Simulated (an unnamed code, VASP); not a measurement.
# What PBE and HSE06 cost for Cd9Te9

The system is a supercell of composition Cd9Te9. A run at the HSE06 level (18 atoms, 6×6×1 k mesh) needed 4.4 min in the unnamed code, on 4 threads of an AMD EPYC 9R45 (Zen 5).

Cell: 18 atoms, edges of 4.680, 4.680 and 34.393 Å, angles of 90°, 90° and 120°, 36.25 Å³ per atom. Single points with fields on a grid, computed with the unnamed code. Settings: plane waves to 420 eV with PAW (an earlier set); no spin polarisation. Each run used 4 threads of an AMD EPYC 9R45 (Zen 5).
- PBE-D3(BJ) (9×9×1 mesh; also forces): 21 s; gap 0.58 eV
- HSE06 (6×6×1 mesh): 4.4 min; gap 1.41 eV

No cost ratio is given, since the runs differ in settings.

Another structure of this composition: 18 atoms, edges of 4.609, 4.609 and 33.870 Å, angles of 90°, 90° and 120°, 34.62 Å³ per atom. Single point with forces and stress, computed with VASP 6.6.1. Settings: plane waves to 440 eV with PAW (Cd, Te); a 9×9×1 k mesh; no spin polarisation; r²SCAN+rVV10. Result: gap 1.17 eV, pressure 0.1 GPa.

The HSE06 run was launched with `dft run input.yaml --threads 4 --pin off --max-ram 12288MiB --backend cpu --events-out ev --progress --plain --runs-dir out`.

Times are wall-clock times, each measured once on a shared host, where other jobs can slow it. The times of the unnamed code are those of a development build of December 2026. Gaps lie between the cell's highest filled and lowest empty level on the k mesh. Results belong to these settings; their convergence is not shown here.
